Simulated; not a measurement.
# How long does PBE0 take for BSiPH6O?

BSiPH6O (SMILES BO[SiH2]P) has 10 atoms, and is taken here as neutral and with spin multiplicity 3, which need not be its ground state. A run at the PBE0/def2-TZVPD level (217 basis functions) needed 59 s, on 2 threads of an AMD EPYC (Zen 3).

Neighbour distances include: Si–P 2.25 Å, Si–O 1.68 Å, B–O 1.35 Å, P–H 1.43 Å. Single point, computed with an electronic-structure code. Settings: def2-TZVPD (217 functions); unrestricted. PBE0 took 59 s on 2 threads of an AMD EPYC (Zen 3). Result: energy −734.08883 hartree.

Another geometry was used too. Neighbour distances include: Si–P 2.25 Å, Si–O 1.62 Å, B–O 1.32 Å, P–H 1.38 to 1.39 Å. Single point, run with an electronic-structure code. Settings: def2-SVP (94 functions); unrestricted; no search from other starts. r²SCAN-D4 took 3.9 s on 2 threads of an AMD EPYC (Zen 3). Result: energy −734.01258 hartree.

The PBE0/def2-TZVPD run was launched with `dft run input.yaml --threads 2 --pin off --max-ram 4350MiB --events-out events.jsonl --progress --plain --runs-dir runs`.

Times are wall-clock times, each measured once on a host shared with other jobs, which makes it rough. The program was a development build of December 2026, and later builds may differ in speed. Unless noted, its times include a search for a lower state from other starts. The results hold for the settings shown, and need not be converged.
